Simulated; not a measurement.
# How long does PBE0 take for C20H12F6?

C20H12F6 (SMILES FC(F)(F)c1ccc(-c2ccc(-c3ccc(C(F)(F)F)cc3)cc2)cc1) has 38 atoms, and is taken here as neutral and with spin multiplicity 3, which need not be its ground state. A run at the PBE0-D4/def2-TZVP level (878 basis functions) needed 26 s, on one NVIDIA H100 GPU and 2 threads of an AMD EPYC 7R13 (Zen 3).

Neighbour distances: C–F 1.34 to 1.35 Å, C–C 1.39 to 1.50 Å, C–H 1.09 Å. Single points, run with an electronic-structure code. Settings: def2-TZVP (878 functions); unrestricted; no search from other starts; density fitting. Each one ran with one NVIDIA H100 GPU and 2 threads of an AMD EPYC 7R13 (Zen 3).

| Method | Energy (hartree) | Wall time | Notes |
| --- | --- | --- | --- |
| PBE-D4 | −1367.40606 | 15 s | started from an earlier run |
| PBE0-D4 | −1367.44661 | 26 s |  |

No ratio is drawn from the two times, since the runs differ in settings.

The PBE0-D4 run was launched with `dft run in.yaml --threads 2 --pin off --events-out ev --progress --plain --max-ram 32768MiB --backend cuda --devices 0, --max-vram 18GiB`.

Each time is the wall time of a single run on a host shared with other jobs, which makes it rough. Other jobs may have used the GPU too. The times of the program are those of a development build of December 2026. Results belong to these settings; their convergence is not shown here.
